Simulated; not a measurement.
# Timings for KAl31P32: PBEsol and HSE06

The system is a supercell of composition KAl31P32 with a charge of −1 per cell. A run at the HSE06 level (64 atoms, 1×1×1 shifted k mesh) finished in 3.0 min, on 8 threads of an Intel Xeon 6975P-C (Granite Rapids). Every run below took under five minutes.

Cell: 64 atoms, edges of 10.940 Å, angles of 90°, 20.46 Å³ per atom. Single point with forces, populations and analysis of states, run with an electronic-structure code. Settings: plane waves to 420 eV with PAW; a 1×1×1 shifted k mesh; spin-polarised; symmetry off. HSE06 took 3.0 min on 8 threads of an Intel Xeon 6975P-C (Granite Rapids). Result: largest force 0.178 eV/Å.

At one k point in this cell, the results of HSE06 may be off.

Starting cell: 64 atoms, edges of 10.940 Å, angles of 90°, 20.46 Å³ per atom. Its atoms' positions may differ from those above. Relaxation of the atoms, computed with an electronic-structure code. Further output: populations. Settings: plane waves to 420 eV with PAW; a 1×1×1 shifted k mesh; spin-polarised; symmetry off. PBEsol took 90 s on 8 threads of an Intel Xeon 6975P-C (Granite Rapids). Result: gap 0.33 eV, net moment 1.00 μB.

The HSE06 run was launched with `dft run in.yaml --threads 8 --pin off --max-ram 15200MiB --runs-dir r --events-out ev --progress --plain`.

Times are wall-clock times, each measured once on a host shared with other jobs, which makes it rough. The times of the program are those of a development build of December 2026. With spin, its times can include a search for a lower state. Gaps lie between the cell's highest filled and lowest empty level on the k mesh. Results belong to these settings; their convergence is not shown here.
